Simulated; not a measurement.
# Be3Se2: results and run times by method

Be3Se2 has 5 atoms, and is taken here as neutral and with spin multiplicity 3, which need not be its ground state. A run at the PBE0-D4/def2-TZVP level (153 basis functions) needed 12 s, on 4 threads of an Intel Xeon Platinum 8259CL (Cascade Lake). Every run below took under a minute.

Neighbour distances: Be–Se 2.17 Å, Be–Be 2.28 Å. Single points, computed with an electronic-structure code. Settings: def2-TZVP (153 functions); unrestricted; no search from other starts. Each one ran with 4 threads of an Intel Xeon Platinum 8259CL (Cascade Lake).

| Method | Energy (hartree) | Wall time | Notes |
| --- | --- | --- | --- |
| PBE-D4 | −4846.60250 | 5.5 s | started from an earlier run |
| r²SCAN-D4 | −4847.36421 | 13 s | started from an earlier run |
| PBE0-D4 | −4846.76702 | 12 s |  |

No ratio to PBE-D4 is drawn for r²SCAN-D4 or PBE0-D4, because of different settings or a start from an earlier run.

The PBE0-D4 run was launched with `dft run in.yaml --threads 4 --pin off --events-out ev --progress --plain --max-ram 3916MiB`.

Each time is the wall time of a single run on a host shared with other jobs, which makes it rough. The program was a development build of December 2026, and later builds may differ in speed. The results hold for the settings shown, and need not be converged.
